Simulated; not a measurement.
# C23: results and run times by method

C23 has 23 atoms, and is taken here with a charge of +1 and with spin multiplicity 2. A run at the RPA@PBE/def2-SVP level (322 basis functions) needed 29 s, on one NVIDIA H100 GPU and 2 threads of an AMD EPYC 7R13 (Zen 3), building on an earlier run. Every run below took under a minute.

Neighbour distances: C–C 1.26 to 1.49 Å. Single points, run with an electronic-structure code. Settings: unrestricted; no search from other starts; started from an earlier run. Each one ran with one NVIDIA H100 GPU and 2 threads of an AMD EPYC 7R13 (Zen 3).
- PBE-D4 (def2-SVP, 322 functions): 25 s; energy −873.76429 hartree
- r²SCAN-D4 (def2-TZVP, 713 functions; density fitting): 37 s; energy −875.22045 hartree
- PBE0-D4 (def2-SVP, 322 functions): 27 s; energy −873.73257 hartree
- MP2 (def2-SVP, 322 functions; 23 frozen orbitals): 22 s; energy −871.75745 hartree, correlation energy −2.37204 hartree
- RPA@PBE (def2-SVP, 322 functions; 23 frozen orbitals): 29 s; energy −873.21176 hartree, correlation energy −4.23158 hartree

No ratio to PBE-D4/def2-SVP is drawn for the higher levels, because of different settings or a start from an earlier run. ⟨S²⟩ of the unrestricted determinant reaches 7.66, against 0.75 for a pure spin state. A busy host probably lengthened these runs.

The RPA@PBE/def2-SVP run was launched with `dft run in.yaml --threads 2 --pin off --events-out ev --progress --plain --max-ram 32768MiB --backend cuda --devices 0, --max-vram 18GiB`.

Each time is the wall time of a single run on a host shared with other jobs, which makes it rough. Other jobs may have used the GPU too. The times of the program are those of a development build of December 2026. The results hold for the settings shown, and need not be converged.
